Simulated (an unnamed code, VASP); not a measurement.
# Timings for PtTe: PBE, B3LYP and more

The system is a crystal of composition PtTe. A relaxation of cell and atoms at the B3LYP level (2 atoms, 4×4×4 k mesh) needed 31 s in the unnamed code, on one NVIDIA H100 GPU and 2 threads of an AMD EPYC 7R13 (Zen 3).

Starting cell: 2 atoms, space group Pm-3m, edges of 3.559 Å, angles of 90°, 22.54 Å³ per atom. Relaxations of cell and atoms, run with the unnamed code. Settings: no spin polarisation.

| Method | Basis | k mesh | Relaxed volume (Å³/atom) | Gap (eV) | Wall time | Hardware | Notes |
| --- | --- | --- | --- | --- | --- | --- | --- |
| r²SCAN | PAW, 500 eV | 8×8×8 | 20.12 | none | 15 s | 2 threads, Arm Neoverse V1 |  |
| HF | PAW, 420 eV | 4×4×4 | 21.31 | none | 58 s | 1 × NVIDIA H100 + 2 threads, AMD EPYC 7R13 (Zen 3) |  |
| B3LYP | PAW, 420 eV | 4×4×4 | 21.18 | none | 31 s | 1 × NVIDIA H100 + 2 threads, AMD EPYC 7R13 (Zen 3) | also fields on a grid |
| HSE06 | PAW, 420 eV | 4×4×4 | 19.84 | none | 60 s | 2 threads, Intel Xeon Platinum 8375C (Ice Lake) |  |
| PBE0 | PAW, 420 eV | 4×4×4 | 19.85 | none | 38 s | 1 × NVIDIA H100 + 2 threads, AMD EPYC 7R13 (Zen 3) |  |

No ratio to r²SCAN is drawn for B3LYP, HSE06 or PBE0, since the runs differ in hardware and settings.

The cell is the same as at the start above. Single points, run with VASP 6.6.1. Settings: no spin polarisation.

| Method | Basis | k mesh | Gap (eV) | Pressure (GPa) | Hardware | Notes |
| --- | --- | --- | --- | --- | --- | --- |
| PBE | PAW (Pt, Te), 500 eV | 8×8×8 | none | −9.9 | 1 MPI rank, Intel Xeon |  |
| r²SCAN | PAW (Pt, Te), 550 eV | 8×8×8 | none | −11.3 | 1 MPI rank, Intel Xeon | also fields on a grid |
| HF | PAW (Pt, Te), 400 eV | 4×4×4 | none | −12.6 | 1 MPI rank, Intel Xeon Platinum 8488C (Sapphire Rapids) |  |
| B3LYP | PAW (Pt, Te), 400 eV | 4×4×4 | none | −6.4 | 1 MPI rank, Intel Xeon | also fields on a grid |

Each step of the B3LYP (VASP) run was launched with `mpirun -np 1 vasp_std > vasp.out`.

Each time is the wall time of a single run on a shared host, where other jobs can slow it. Other jobs may have used the GPU too. The times of the unnamed code are those of a development build of December 2026. The results hold for the settings shown, and need not be converged.
